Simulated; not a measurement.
Timings for Zn47O49: PBEsol and HSE06

The system is a supercell of composition Zn47O49 with a charge of +2 per cell. A run at the HSE06 level (96 atoms, 1×1×1 shifted k mesh) took 91 s, on one NVIDIA GB200 GPU and 8 threads of an Arm Neoverse V2.

Cell: 96 atoms, edges of 9.690, 11.189 and 10.429 Å, angles of 90°, 11.78 Å³ per atom. Single point with forces, populations and analysis of states, run with an electronic-structure code. Settings: plane waves to 420 eV with PAW; a 1×1×1 shifted k mesh; spin-polarised; symmetry off. HSE06 took 91 s on one NVIDIA GB200 GPU and 8 threads of an Arm Neoverse V2. Result: gap 0.34 eV, largest force 0.976 eV/Å, net moment 2.00 μB.

At one k point in this cell, the results of HSE06 may be off. The forces show that the atoms are well away from equilibrium.

Starting cell: 96 atoms, edges of 9.690, 11.189 and 10.429 Å, angles of 90°, 11.78 Å³ per atom. Its atoms' positions may differ from those above. Relaxation of the atoms, computed with an electronic-structure code. Further output: populations. Settings: plane waves to 420 eV with PAW; a 1×1×1 shifted k mesh; no spin polarisation; symmetry off. PBEsol took 16 s on one NVIDIA GB200 GPU and 8 threads of an Arm Neoverse V2. Result: gap 0.03 eV.

The HSE06 run was launched with:
    dft run in.yaml --threads 8 --pin off --max-ram 118750MiB --runs-dir r --events-out ev --progress --plain --backend cuda --devices 0, --max-vram 170GiB

Times are wall-clock times, each measured once on a host shared with other jobs, which makes it rough. Other jobs may have used the GPU too. The times of the program are those of a development build of December 2026. With spin, its times can include a search for a lower state. Gaps lie between the cell's highest filled and lowest empty level on the k mesh. Some runs may not have reached the lowest state. Results belong to these settings; their convergence is not shown here.
